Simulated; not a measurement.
# The cost of calculations on CH3F3MoO2

CH3F3MoO2 has 10 atoms, and is taken here as neutral and with spin multiplicity 1. A run at the r²SCAN-D4/def2-SVP level (130 basis functions) took 4.2 s, on 2 threads of an Arm Neoverse V1.

Neighbour distances include: Mo–F 1.78 Å, Mo–O 1.62 to 2.34 Å, Mo–C 2.07 Å, C–F 1.33 Å. No bond of normal length joins CH2F2MoO2 and HF, which come within 1.64 Å. Single points, computed with an electronic-structure code. Each run used 2 threads of an Arm Neoverse V1.

| Method | Basis | Energy (hartree) | HOMO–LUMO gap (eV) | Wall time | Notes |
| --- | --- | --- | --- | --- | --- |
| r²SCAN-D4 | def2-SVP (130 functions) | −557.52877 | 3.78 | 4.2 s | no search from other starts; core potential |
| HF | STO-3G (60 functions) | −4416.81014 | – | 0.72 s |  |

No cost ratio is given, since the runs differ in settings.

The r²SCAN-D4/def2-SVP run was launched with `dft run input.yaml --threads 2 --pin off --max-ram 6090MiB --events-out events.jsonl --progress --plain --runs-dir runs`.

Times are wall-clock times, each measured once on a host shared with other jobs, which makes it rough. The times of the program are those of a development build of December 2026. Unless noted, its times include a search for a lower state from other starts. The results hold for the settings shown, and need not be converged.
